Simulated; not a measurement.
CdZn3Te4 at 4 levels of theory: results, times and hardware

The system is a crystal of composition CdZn3Te4. A run at the HSE06 level (8 atoms, 4×2×2 k mesh) took 2.4 min, on 4 threads of an Arm Neoverse V2. Every run below took under five minutes.

Cell: 8 atoms, space group Amm2, edges of 4.395, 7.636 and 7.636 Å, angles of 70.5°, 90° and 90°, 30.19 Å³ per atom. Single points with forces, stress and bands on a path, computed with an electronic-structure code. Settings: no spin polarisation. Hardware for each run: 4 threads of an Arm Neoverse V2.

Method  Basis        k mesh  Gap (eV)  Pressure (GPa)  Largest force (eV/Å)  Wall time  Notes
PBE     PAW, 420 eV  6×4×4   0.91      1.3             0.023                 31 s
r²SCAN  PAW, 500 eV  6×4×4   1.43      0.0             0.000                 28 s
HSE06   PAW, 420 eV  4×2×2   1.88      0.6             0.052                 2.4 min    also fields on a grid
PBE0    PAW, 420 eV  4×2×2   2.52      0.5             0.052                 2.5 min

No ratio to PBE is drawn for r²SCAN, HSE06 or PBE0, since the runs differ in settings.

Starting cell: 8 atoms, space group Amm2, edges of 4.443, 7.713 and 7.713 Å, angles of 70.5°, 90° and 90°, 31.14 Å³ per atom. Relaxation of cell and atoms, run with an electronic-structure code. Settings: plane waves to 500 eV with PAW; a 6×4×4 k mesh; no spin polarisation. r²SCAN took 1.8 min on 4 threads of an Arm Neoverse V2. Result: relaxed volume 30.19 Å³/atom, gap 1.43 eV.

The HSE06 run was launched with:
    dft run input.yaml --threads 4 --pin off --max-ram 5529MiB --backend cpu --events-out ev --progress --plain --runs-dir out

Each time is the wall time of a single run on a shared host, where other jobs can slow it. The program was a development build of December 2026, and later builds may differ in speed. Gaps are read on the k mesh, which can miss the band edges. The results hold for the settings shown, and need not be converged.
